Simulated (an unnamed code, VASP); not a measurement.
# Pt2PdAs2 at 2 levels of theory: results, times and hardware

The system is a crystal of composition Pt2PdAs2. A relaxation of cell and atoms at the r²SCAN+rVV10 level (5 atoms, 8×8×8 k mesh) finished in 4.3 min in the unnamed code, on 2 threads of an Arm Neoverse V1.

Starting cell: 5 atoms, space group Immm, edges of 5.773 Å, angles of 133.3°, 132.8° and 68.5°, 20.16 Å³ per atom. Relaxation of cell and atoms, run with the unnamed code. Settings: plane waves to 500 eV with PAW; an 8×8×8 k mesh; no spin polarisation. r²SCAN+rVV10 took 4.3 min on 2 threads of an Arm Neoverse V1. Result: relaxed volume 20.09 Å³/atom, no gap.

The cell is the same as at the start above. Single point with forces and stress, computed with VASP 6.6.1. Settings: plane waves to 500 eV with PAW (As, Pd, Pt); an 8×8×8 k mesh; no spin polarisation; PBEsol. Result: no gap, pressure 0.1 GPa, largest force 0.038 eV/Å.

The r²SCAN+rVV10 run was launched with `dft run input.yaml --threads 2 --pin off --max-ram 2211MiB --backend cpu --events-out ev --progress --plain --runs-dir out`.

Each time is the wall time of a single run on a host shared with other jobs, which makes it rough. The unnamed code was a development build of December 2026, and later builds may differ in speed. The results hold for the settings shown, and need not be converged.
